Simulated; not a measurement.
# What BLYP and CCSD(T) cost for CH5FSn

CH5FSn (SMILES F[CH2][SnH3]) has 8 atoms, and is taken here as neutral and with spin multiplicity 1. A run at the CCSD(T)/def2-TZVPP level (182 basis functions) finished in 44 s, on 2 threads of an Intel Xeon Platinum 8488C (Sapphire Rapids). Every run below took under a minute.

Neighbour distances: Sn–C 2.17 Å, C–F 1.39 Å, Sn–H 1.70 to 1.71 Å, C–H 1.09 Å. Single points, run with an electronic-structure code. Settings: core potential. Each run used 2 threads of an Intel Xeon Platinum 8488C (Sapphire Rapids).

| Method | Basis | Energy (hartree) | Correlation energy (hartree) | HOMO–LUMO gap (eV) | Dipole (D) | Wall time | Notes |
| --- | --- | --- | --- | --- | --- | --- | --- |
| BLYP-D4 | def2-TZVPP (182 functions) | −355.18897 | – | 6.02 | – | 1.4 s |  |
| revPBE-D4 | def2-TZVPP (182 functions) | −355.28229 | – | 6.10 | – | 1.4 s |  |
| B97M-V | def2-TZVPP (182 functions) | −355.23864 | – | 6.58 | – | 5.5 s |  |
| r²SCAN-D4 | def2-TZVPP (182 functions) | −355.28227 | – | 6.82 | 1.43 | 2.7 s | also forces |
| HSE06-D4 | def2-TZVPP (182 functions) | −355.12216 | – | 7.41 | – | 1.9 s |  |
| PBE0-D4 | def2-TZVPP (182 functions) | −355.13110 | – | 8.16 | – | 1.8 s |  |
| r²SCAN0-D4 | def2-TZVPP (182 functions) | −355.23719 | – | 8.66 | – | 2.6 s |  |
| PBE-QIDH | def2-TZVPP (182 functions) | −354.91376 | – | – | – | 3.3 s | 6 frozen orbitals |
| MP2 | def2-QZVPP (346 functions) | −354.59974 | −1.01115 | – | – | 11 s | 6 frozen orbitals |
| RPA@PBE | def2-TZVPP (182 functions) | −354.72072 | −1.18676 | – | – | 3.5 s | 6 frozen orbitals |
| CCSD(T) | def2-TZVPP (182 functions) | −354.38990 | −0.80954 | – | – | 44 s | 6 frozen orbitals |

On like hardware and at like settings, PBE-QIDH/def2-TZVPP took about 2.5 times as long as BLYP-D4/def2-TZVPP, RPA@PBE/def2-TZVPP about 2.6 times and CCSD(T)/def2-TZVPP about 33 times. No ratio to BLYP-D4/def2-TZVPP is drawn for r²SCAN-D4/def2-TZVPP or MP2/def2-QZVPP, since the runs differ in settings.

The CCSD(T)/def2-TZVPP run was launched with `dft run in.yaml --threads 2 --pin off --events-out ev --progress --plain --max-ram 4352MiB`.

Each time is the wall time of a single run on a shared host, where other jobs can slow it. The program was a development build of December 2026, and later builds may differ in speed. Unless noted, its times include a search for a lower state from other starts. Results belong to these settings; their convergence is not shown here.
